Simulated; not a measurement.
# How long does r²SCAN take for Nb5Ga13?

The system is a crystal of composition Nb5Ga13. A relaxation of cell and atoms at the r²SCAN level (18 atoms, 2×2×2 k mesh) took 45 s, on 6 threads of an Intel Xeon Platinum 8488C (Sapphire Rapids).

Starting cell: 18 atoms, space group Cmmm, edges of 20.256, 20.256 and 3.778 Å, angles of 90°, 90° and 169.3°, 15.99 Å³ per atom. Relaxations of cell and atoms, run with an electronic-structure code. Settings: no spin polarisation.

| Method | Basis | k mesh | Relaxed volume (Å³/atom) | Gap (eV) | Wall time | Hardware |
| --- | --- | --- | --- | --- | --- | --- |
| PBE | PAW, 420 eV | 4×4×4 | 16.26 | none | 58 s | 8 threads, Intel Xeon at 2.7 GHz |
| r²SCAN | PAW (an earlier set), 500 eV | 2×2×2 | 16.04 | none | 45 s | 6 threads, Intel Xeon Platinum 8488C (Sapphire Rapids) |

No ratio is drawn from the two times, since the runs differ in hardware and settings.

The r²SCAN run was launched with `dft run input.yaml --threads 6 --pin off --max-ram 14336MiB --backend cpu --events-out ev --progress --plain --runs-dir out`.

Times are wall-clock times, each measured once on a shared host, where other jobs can slow it. The program was a development build of December 2026, and later builds may differ in speed. The 2×2×2 mesh is coarse, and a denser one would cost more. Results belong to these settings; their convergence is not shown here.
